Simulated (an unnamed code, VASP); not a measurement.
# What r²SCAN cost for CaB2C6

The system is a crystal of composition CaB2C6. A relaxation of cell and atoms at the r²SCAN+rVV10 level (9 atoms, 6×6×6 k mesh) took 5.0 min in the unnamed code, on 4 threads of an Intel Xeon at 2.5 GHz (Skylake/Cascade Lake).

Starting cell: 9 atoms, space group C222, edges of 4.458, 4.458 and 4.849 Å, angles of 90°, 90° and 92.5°, 10.70 Å³ per atom. Relaxation of cell and atoms, computed with the unnamed code. Further output: fields on a grid. Settings: plane waves to 500 eV with PAW; a 6×6×6 k mesh; no spin polarisation. r²SCAN+rVV10 took 5.0 min on 4 threads of an Intel Xeon at 2.5 GHz (Skylake/Cascade Lake). Result: relaxed volume 11.09 Å³/atom, no gap.

The cell is the same as at the start above. Single point with forces, stress and fields on a grid, computed with VASP 6.6.1. Settings: plane waves to 600 eV with PAW (B, C, Ca_sv); a 6×6×4 k mesh; no spin polarisation; PBEsol. Result: no gap, pressure 0.3 GPa, largest force 0.077 eV/Å.

The r²SCAN+rVV10 run was launched with `dft run input.yaml --threads 4 --pin off --max-ram 4608MiB --backend cpu --events-out ev --progress --plain --runs-dir out`.

Each time is the wall time of a single run on a shared host, where other jobs can slow it. The times of the unnamed code are those of a development build of December 2026. Results belong to these settings; their convergence is not shown here.
